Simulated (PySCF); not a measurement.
# The cost of calculations on CH12BClN2Si2

CH12BClN2Si2 (SMILES C[SiH2]N([SiH3])[BH-]([NH3+])Cl) has 19 atoms, and is taken here as neutral and with spin multiplicity 1. An NMR calculation at the PBE0/pcSseg-1 level (200 basis functions) needed 1.9 min in PySCF, on 1 thread of an Intel Xeon at 2.5 GHz. Every run below took under five minutes.

Neighbour distances include: B–Cl 1.82 Å, Si–N 1.73 to 1.74 Å, Si–C 1.89 Å, B–N 1.48 to 1.68 Å. NMR calculations, run with PySCF 2.14.0 (with in-house routines). Settings: pcSseg-1 (200 functions); density fitting.

| Method | Mean C shielding (ppm) | Mean H shielding (ppm) | HOMO–LUMO gap (eV) | Wall time | Hardware | Notes |
| --- | --- | --- | --- | --- | --- | --- |
| KT2 | 187.3 | 28.44 | 4.81 | 42 s | 1 thread, Intel Xeon 6975P-C (Granite Rapids) | also field gradients and a triplet excitation |
| PBE0 | 188.7 | 28.60 | 7.01 | 1.9 min | 1 thread, Intel Xeon at 2.5 GHz | also fields on a grid |

No ratio is drawn from the two times, since the runs differ in hardware and settings.

Times are wall-clock times, each measured once on a host shared with other jobs, which makes it rough. The results hold for the settings shown, and need not be converged.
